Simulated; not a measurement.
# How long does r²SCAN take for CBClIn?

CBClIn has 4 atoms, and is taken here as neutral and with spin multiplicity 2. A run at the r²SCAN-D4/def2-SVP level (72 basis functions) needed 4.8 s, on 1 thread of an AMD EPYC 7R43 (Zen 3). Every run below took under ten seconds.

Neighbour distances: In–Cl 2.67 Å, In–C 2.35 Å, C–Cl 1.76 Å, B–C 1.33 Å. Single points, run with an electronic-structure code. Settings: unrestricted. Each one ran with 1 thread of an AMD EPYC 7R43 (Zen 3).
- r²SCAN-D4 (def2-SVP, 72 functions; no search from other starts; core potential): 4.8 s; energy −712.95448 hartree
- HF (STO-3G, 46 functions): 4.8 s; energy −6199.02959 hartree

No ratio is drawn from the two times, since the runs differ in settings. ⟨S²⟩ of the unrestricted determinant reaches 1.02, against 0.75 for a pure spin state.

The r²SCAN-D4/def2-SVP run was launched with `dft run input.yaml --threads 1 --pin off --max-ram 2610MiB --events-out events.jsonl --progress --plain --runs-dir runs`.

Times are wall-clock times, each measured once on a host shared with other jobs, which makes it rough. The times of the program are those of a development build of December 2026. Unless noted, its times include a search for a lower state from other starts. The results hold for the settings shown, and need not be converged.
